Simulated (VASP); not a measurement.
# The cost of calculations on KNa

The system is a crystal of composition KNa. A run at the r²SCAN level (2 atoms, 9×9×9 k mesh) took 3.2 min in VASP, with 1 MPI rank on an Intel Xeon (Emerald Rapids).

Cell: 2 atoms, space group Fm-3m, edges of 5.529 Å, angles of 60°, 59.74 Å³ per atom. Single points, computed with VASP 6.6.1. Settings: plane waves to 500 eV with PAW (K_sv, Na_pv); a 12×12×12 k mesh. Each run used 1 MPI rank on an Intel Xeon.
- PBE (no spin polarisation): 82 s; no gap, pressure 0.0 GPa
- revPBE+SOC (noncollinear spin; also populations and fields on a grid): 6.5 min; pressure 0.3 GPa

No cost ratio is given, since the runs differ in settings.

Another cell: 2 atoms, space group Fm-3m, edges of 4.476 Å, angles of 60°, 31.70 Å³ per atom. Single point, computed with VASP 6.6.1. Settings: plane waves to 550 eV with PAW (K_sv, Na_pv); a 9×9×9 k mesh; no spin polarisation. r²SCAN took 3.2 min with 1 MPI rank on an Intel Xeon (Emerald Rapids). Result: no gap, pressure 8.2 GPa.

The time of r²SCAN includes a first step with PBE, which took 35 s.

Each step of the r²SCAN run was launched with `mpirun -np 1 vasp_std > vasp.out`.

Each time is the wall time of a single run on a shared host, where other jobs can slow it. The results hold for the settings shown, and need not be converged.
